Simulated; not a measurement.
# Si2H2S at 2 levels of theory: results, times and hardware

Si2H2S (SMILES [Si]=[SiH]S) has 5 atoms, and is taken here as neutral and with spin multiplicity 1. A run at the r²SCAN-D4/def2-SVP level (64 basis functions) needed 1.1 s, on 1 thread of an Intel Xeon at 2.6 GHz (Ice Lake).

Neighbour distances: Si–S 2.23 Å, Si–Si 2.17 Å, S–H 1.32 Å, Si–H 1.48 Å. Single points, computed with an electronic-structure code. Each one ran with 1 thread of an Intel Xeon at 2.6 GHz (Ice Lake).
- r²SCAN-D4 (def2-SVP, 64 functions; no search from other starts): 1.1 s; energy −977.91364 hartree
- HF (STO-3G, 29 functions): 0.16 s; energy −965.37622 hartree

No cost ratio is given, since the runs differ in settings.

The r²SCAN-D4/def2-SVP run was launched with `dft run input.yaml --threads 1 --pin off --max-ram 2610MiB --events-out events.jsonl --progress --plain --runs-dir runs`.

Each time is the wall time of a single run on a host shared with other jobs, which makes it rough. The program was a development build of December 2026, and later builds may differ in speed. Unless noted, its times include a search for a lower state from other starts. The results hold for the settings shown, and need not be converged.
